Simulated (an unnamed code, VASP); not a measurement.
What r²SCAN cost for LiGeN

The system is a crystal of composition LiGeN. A relaxation of cell and atoms at the r²SCAN level (6 atoms, 12×12×6 k mesh) took 1.8 min in the unnamed code, on 1 thread of an Arm Neoverse V2.

Starting cell: 6 atoms, space group P6_3/mmc, edges of 3.423, 3.423 and 8.557 Å, angles of 90°, 90° and 120°, 14.47 Å³ per atom. Relaxation of cell and atoms, computed with the unnamed code. Settings: plane waves to 500 eV with PAW; a 12×12×6 k mesh; no spin polarisation. r²SCAN took 1.8 min on 1 thread of an Arm Neoverse V2. Result: relaxed volume 14.47 Å³/atom, no gap.

Starting cell: 6 atoms, space group P6_3/mmc, edges of 3.455, 3.455 and 6.701 Å, angles of 90°, 90° and 120°, 11.54 Å³ per atom. Relaxation of cell and atoms, computed with VASP 6.6.1. Settings: plane waves to 750 eV with PAW (Ge_d, Li_sv, N); a 12×12×6 k mesh; no spin polarisation; PBE. Result: relaxed volume 11.45 Å³/atom, no gap.

The r²SCAN run was launched with:
    dft run input.yaml --threads 1 --pin off --max-ram 2560MiB --backend cpu --events-out ev --progress --plain --runs-dir out

Times are wall-clock times, each measured once on a shared host, where other jobs can slow it. The unnamed code was a development build of December 2026, and later builds may differ in speed. Results belong to these settings; their convergence is not shown here.
